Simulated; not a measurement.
What PBE and CCSD(T) cost for CH5BSi2

CH5BSi2 has 9 atoms, and is taken here as neutral and with spin multiplicity 1. A run at the CCSD(T)/def2-TZVPP level (216 basis functions) took 2.7 min, on 2 threads of an AMD EPYC 7571.

Neighbour distances include: Si–Si 2.28 Å, Si–C 1.75 Å, B–Si 2.04 to 2.34 Å, B–C 1.49 Å. Single points, computed with an electronic-structure code. Settings: def2-TZVPP (216 functions). Each one ran with 2 threads of an AMD EPYC 7571.

Method     Energy (hartree)  Correlation energy (hartree)  HOMO–LUMO gap (eV)  Wall time  Notes
PBE-D4     −644.53328        –                             –                   7.0 s
r²SCAN-D4  −644.82786        –                             –                   13 s
B3LYP-D4   −644.98107        –                             –                   9.5 s
PBE0-D4    −644.59874        –                             5.32                10 s
ωB97M-V    −644.83870        –                             –                   26 s
CCSD(T)    −643.86346        −0.57175                      –                   2.7 min    12 frozen orbitals

At the same numerical settings on the same kind of machine, r²SCAN-D4 took about 1.8 times as long as PBE-D4, ωB97M-V about 3.7 times and CCSD(T) about 23 times.

The CCSD(T) run was launched with:
    dft run in.yaml --threads 2 --pin off --events-out ev --progress --plain --max-ram 4352MiB

Times are wall-clock times, each measured once on a shared host, where other jobs can slow it. The program was a development build of December 2026, and later builds may differ in speed. Unless noted, its times include a search for a lower state from other starts. Results belong to these settings; their convergence is not shown here.
